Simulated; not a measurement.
How long does HSE06 take for C4H11Cl3GaN?

C4H11Cl3GaN has 20 atoms, and is taken here with a charge of −1 and with spin multiplicity 2. A run at the HSE06-D4/def2-TZVP level (380 basis functions) took 6.5 s, on one NVIDIA H100 GPU and 2 threads of an AMD EPYC 7R13 (Zen 3), building on an earlier run. Every run below took under ten seconds.

Neighbour distances include: Ga–Cl 2.18 to 2.19 Å, Ga–N 2.09 Å, C–N 1.51 Å, C–C 1.53 to 1.54 Å. Single points, computed with an electronic-structure code. Settings: def2-TZVP (380 functions); unrestricted; no search from other starts. Each one ran with one NVIDIA H100 GPU and 2 threads of an AMD EPYC 7R13 (Zen 3).

Method    Energy (hartree)  Wall time  Notes
PBE-D4    −3518.45047       5.5 s      started from an earlier run
HSE06-D4  −3518.58939       6.5 s      started from an earlier run
PBE0-D4   −3518.62609       6.0 s

No ratio to PBE-D4 is drawn for HSE06-D4 or PBE0-D4, because of different settings or a start from an earlier run. The highest filled level lies above zero in at least one run, where the extra charge is then held only by the finite basis.

The HSE06-D4 run was launched with:
    dft run in.yaml --threads 2 --pin off --events-out ev --progress --plain --max-ram 32768MiB --backend cuda --devices 0, --max-vram 18GiB

Each time is the wall time of a single run on a host shared with other jobs, which makes it rough. Other jobs may have used the GPU too. The program was a development build of December 2026, and later builds may differ in speed. The results hold for the settings shown, and need not be converged.
